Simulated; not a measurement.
# Timings for CH3OSi2: PBE, CCSD(T) and more

CH3OSi2 has 7 atoms, and is taken here with a charge of +1 and with spin multiplicity 1. A run at the CCSD(T)/def2-TZVPP level (188 basis functions) finished in 32 s, on 2 threads of an Arm Neoverse V2. Every run below took under a minute.

Neighbour distances include: Si–Si 2.32 Å, Si–O 1.49 Å, Si–C 1.71 Å, Si–H 1.47 Å. Single points, run with an electronic-structure code. Settings: def2-TZVPP (188 functions). Each one ran with 2 threads of an Arm Neoverse V2.
- PBE-D4: 1.7 s; energy −693.40520 hartree
- r²SCAN-D4: 3.5 s; energy −693.70505 hartree
- B3LYP-D4: 2.4 s; energy −693.86706 hartree
- PBE0-D4: 2.4 s; energy −693.44274 hartree, HOMO–LUMO gap 4.33 eV
- ωB97M-V: 7.5 s; energy −693.73564 hartree
- CCSD(T) (12 frozen orbitals): 32 s; energy −692.70981 hartree, correlation energy −0.66940 hartree

On like hardware and at like settings, r²SCAN-D4 took about 2.1 times as long as PBE-D4, ωB97M-V about 4.4 times and CCSD(T) about 19 times.

The CCSD(T) run was launched with `dft run in.yaml --threads 2 --pin off --events-out ev --progress --plain --max-ram 4352MiB`.

Times are wall-clock times, each measured once on a host shared with other jobs, which makes it rough. The program was a development build of December 2026, and later builds may differ in speed. Unless noted, its times include a search for a lower state from other starts. Results belong to these settings; their convergence is not shown here.
